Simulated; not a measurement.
# How long does HSE06 take for Ga64As63N?

The system is a periodic cell of composition Ga64As63N. A run at the HSE06 level (128 atoms, 1×1×1 k mesh) needed 2.8 min, on one NVIDIA GB300 GPU and 32 threads of an Arm Neoverse V2. Every run below took under five minutes.

Cell: 128 atoms, edges of 15.953 Å, angles of 60°, 22.43 Å³ per atom. Single points with forces, populations and analysis of states, computed with an electronic-structure code. Settings: a 1×1×1 k mesh; no spin polarisation. Each run used one NVIDIA GB300 GPU and 32 threads of an Arm Neoverse V2.

| Method | Basis | Gap (eV) | Largest force (eV/Å) | Wall time |
| --- | --- | --- | --- | --- |
| PBE | PAW, 420 eV | 0.19 | 0.127 | 8.0 s |
| r²SCAN | PAW, 500 eV | 0.57 | 0.129 | 13 s |
| HSE06 | PAW, 420 eV | 1.02 | 0.076 | 2.8 min |

No ratio to PBE is drawn for r²SCAN or HSE06, because of different settings or a GPU on a shared host. The gap is 0.83 eV wider with HSE06 than with PBE.

Times are wall-clock times, each measured once on a shared host, where other jobs can slow it. Other jobs may have used the GPU too. The program was a development build of December 2026, and later builds may differ in speed. Gaps are read on the k mesh, which can miss the band edges. The results hold for the settings shown, and need not be converged.
